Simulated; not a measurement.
# How long does r²SCAN take for MnRh2Al?

The system is a crystal of composition MnRh2Al. A relaxation of cell and atoms at the r²SCAN level (4 atoms, 14×14×14 k mesh) took 4.7 min, on 1 thread of an Arm Neoverse V1.

Starting cell: 4 atoms, space group Fm-3m, edges of 4.252 Å, angles of 60°, 13.59 Å³ per atom. Relaxations of cell and atoms, computed with an electronic-structure code. Further output: populations. Settings: a 14×14×14 k mesh; spin-polarised. Each one ran with 1 thread of an Arm Neoverse V1.

| Method | Basis | Relaxed volume (Å³/atom) | Gap (eV) | Net moment (μB) | Wall time |
| --- | --- | --- | --- | --- | --- |
| PBE | PAW, 420 eV | 13.71 | none | 4.09 | 93 s |
| r²SCAN | PAW, 500 eV | 13.56 | none | 4.34 | 4.7 min |

No cost ratio is given, since the runs differ in settings.

The r²SCAN run was launched with `dft run input.yaml --threads 1 --pin off --max-ram 2560MiB --backend cpu --events-out ev --progress --plain --runs-dir out`.

Each time is the wall time of a single run on a shared host, where other jobs can slow it. The times of the program are those of a development build of December 2026. With spin, its times can include a search for a lower state. Some runs may not have reached the lowest state. The results hold for the settings shown, and need not be converged.
